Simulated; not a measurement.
# What BLYP and CCSD(T) cost for C3H9InSi

C3H9InSi (SMILES C=[CH][In]([CH3])[SiH3]) has 14 atoms, and is taken here as neutral and with spin multiplicity 1. A run at the CCSD(T)/def2-SVP level (131 basis functions) finished in 12 s, on 4 threads of an Intel Xeon Platinum 8259CL (Cascade Lake). Every run below took under a minute.

Neighbour distances include: In–Si 2.58 Å, In–C 2.14 to 2.16 Å, C–C 1.33 Å, Si–H 1.49 Å. Single points, run with an electronic-structure code. Settings: core potential. Each one ran with 4 threads of an Intel Xeon Platinum 8259CL (Cascade Lake).

| Method | Basis | Energy (hartree) | Correlation energy (hartree) | HOMO–LUMO gap (eV) | Dipole (D) | Wall time | Notes |
| --- | --- | --- | --- | --- | --- | --- | --- |
| BLYP-D4 | def2-TZVPP (311 functions) | −599.27376 | – | 3.39 | – | 3.6 s |  |
| revPBE-D4 | def2-TZVPP (311 functions) | −599.35340 | – | 3.53 | – | 3.2 s |  |
| B97M-V | def2-TZVPP (311 functions) | −599.30000 | – | 3.76 | – | 13 s |  |
| r²SCAN-D4 | def2-TZVPP (311 functions) | −599.33849 | – | 3.86 | 1.01 | 7.0 s | also forces |
| HSE06-D4 | def2-TZVPP (311 functions) | −599.08798 | – | 4.50 | – | 5.5 s |  |
| PBE0-D4 | def2-TZVPP (311 functions) | −599.10435 | – | 5.25 | – | 5.5 s |  |
| ωB97X-V | def2-TZVPP (311 functions) | −599.26940 | – | 9.24 | – | 12 s |  |
| B2PLYP | def2-TZVPP (311 functions) | −598.91772 | – | – | – | 9.5 s | 12 frozen orbitals |
| MP2 | def2-TZVPP (311 functions) | −597.92364 | −0.92683 | – | – | 7.0 s | 12 frozen orbitals |
| RPA@PBE | def2-TZVPP (311 functions) | −598.46257 | −1.53124 | – | – | 9.5 s | 12 frozen orbitals |
| CCSD(T) | def2-SVP (131 functions) | −597.45527 | −0.69934 | – | – | 12 s | 12 frozen orbitals |

At the same numerical settings on the same kind of machine, B2PLYP/def2-TZVPP took about 2.6 times as long as BLYP-D4/def2-TZVPP, MP2/def2-TZVPP about 1.9 times and RPA@PBE/def2-TZVPP about 2.6 times. No ratio to BLYP-D4/def2-TZVPP is drawn for r²SCAN-D4/def2-TZVPP or CCSD(T)/def2-SVP, since the runs differ in settings.

The CCSD(T)/def2-SVP run was launched with `dft run in.yaml --threads 4 --pin off --events-out ev --progress --plain --max-ram 10444MiB`.

Times are wall-clock times, each measured once on a shared host, where other jobs can slow it. The program was a development build of December 2026, and later builds may differ in speed. Unless noted, its times include a search for a lower state from other starts. The results hold for the settings shown, and need not be converged.
